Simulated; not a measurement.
# What r²SCAN and HSE06 cost for Y31HfN32

The system is a supercell of composition Y31HfN32 with a charge of −1 per cell. A run at the HSE06 level (64 atoms, 1×1×1 shifted k mesh) finished in 17 s, on one NVIDIA GB200 GPU and 8 threads of an Arm Neoverse V2. Every run below took under a minute.

Cell: 64 atoms, edges of 9.713 Å, angles of 90°, 14.32 Å³ per atom. Single points with forces, populations and analysis of states, run with an electronic-structure code. Settings: a 1×1×1 shifted k mesh; no spin polarisation; symmetry off. Hardware for each run: one NVIDIA GB200 GPU and 8 threads of an Arm Neoverse V2.
- r²SCAN (plane waves to 500 eV with PAW): 3.9 s; gap 0.07 eV, largest force 0.051 eV/Å
- HSE06 (plane waves to 420 eV with PAW): 17 s; gap 0.31 eV, largest force 0.047 eV/Å

No ratio is drawn from the two times, since the runs differ in settings. At one k point in this cell, the results of HSE06 may be off.

The HSE06 run was launched with `dft run in.yaml --threads 8 --pin off --max-ram 118750MiB --runs-dir r --events-out ev --progress --plain --backend cuda --devices 0, --max-vram 170GiB`.

Each time is the wall time of a single run on a shared host, where other jobs can slow it. Other jobs may have used the GPU too. The times of the program are those of a development build of December 2026. Gaps lie between the cell's highest filled and lowest empty level on the k mesh. Results belong to these settings; their convergence is not shown here.
